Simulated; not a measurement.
# Ga8As7N: results and run times by method

The system is a periodic cell of composition Ga8As7N. A relaxation of cell and atoms at the r²SCAN level (16 atoms, 4×4×4 k mesh) took 86 s, on 8 threads of an AMD EPYC 9R45 (Zen 5).

Starting cell: 16 atoms, space group P1, edges of 6.747, 6.747 and 7.791 Å, angles of 90°, 106.8° and 99.6°, 20.90 Å³ per atom. Relaxations of cell and atoms, run with an electronic-structure code. Settings: a 4×4×4 k mesh; no spin polarisation.

| Method | Basis | Relaxed volume (Å³/atom) | Gap (eV) | Wall time | Hardware |
| --- | --- | --- | --- | --- | --- |
| LDA | PAW (an earlier set), 420 eV | 20.26 | 0.08 | 3.1 min | 8 threads, Intel Xeon Platinum 8375C (Ice Lake) |
| PBE | PAW (an earlier set), 420 eV | 21.83 | 0.07 | 3.4 min | 8 threads, Intel Xeon Platinum 8375C (Ice Lake) |
| r²SCAN | PAW (an earlier set), 500 eV | 20.95 | 0.17 | 86 s | 8 threads, AMD EPYC 9R45 (Zen 5) |

No ratio to PBE is drawn for r²SCAN, since the runs differ in hardware and settings.

The r²SCAN run was launched with `dft run input.yaml --threads 8 --pin off --max-ram 22528MiB --backend cpu --events-out ev --progress --plain --runs-dir out`.

Times are wall-clock times, each measured once on a host shared with other jobs, which makes it rough. The program was a development build of December 2026, and later builds may differ in speed. Gaps are read on the k mesh, which can miss the band edges. The results hold for the settings shown, and need not be converged.
